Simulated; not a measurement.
# Sc4ZrF2 at 2 levels of theory: results, times and hardware

The system is a crystal of composition Sc4ZrF2. A run at the r²SCAN level (7 atoms, 14×14×14 k mesh) needed 2.7 min, on 1 thread of an Intel Xeon at 2.7 GHz. Every run below took under five minutes.

Starting cell: 7 atoms, space group I4/mmm, edges of 11.237 Å, angles of 163.4°, 163.4° and 23.6°, 16.60 Å³ per atom. Relaxation of cell and atoms, computed with an electronic-structure code. Settings: plane waves to 420 eV with PAW; a 7×7×7 k mesh; no spin polarisation. PBE took 3.2 min on 1 thread of an Intel Xeon at 2.7 GHz. Result: relaxed volume 18.86 Å³/atom, no gap.

Another cell: 7 atoms, space group I4/mmm, edges of 12.802 Å, angles of 165.5°, 165.5° and 20.5°, 18.76 Å³ per atom. Single point with forces and stress, run with an electronic-structure code. Settings: plane waves to 500 eV with PAW; a 14×14×14 k mesh; no spin polarisation. r²SCAN took 2.7 min on 1 thread of an Intel Xeon at 2.7 GHz. Result: no gap, pressure −1.0 GPa, largest force 0.138 eV/Å.

The r²SCAN run was launched with `dft run input.yaml --threads 1 --pin off --max-ram 2560MiB --backend cpu --events-out ev --progress --plain --runs-dir out`.

Each time is the wall time of a single run on a shared host, where other jobs can slow it. The program was a development build of December 2026, and later builds may differ in speed. Results belong to these settings; their convergence is not shown here.
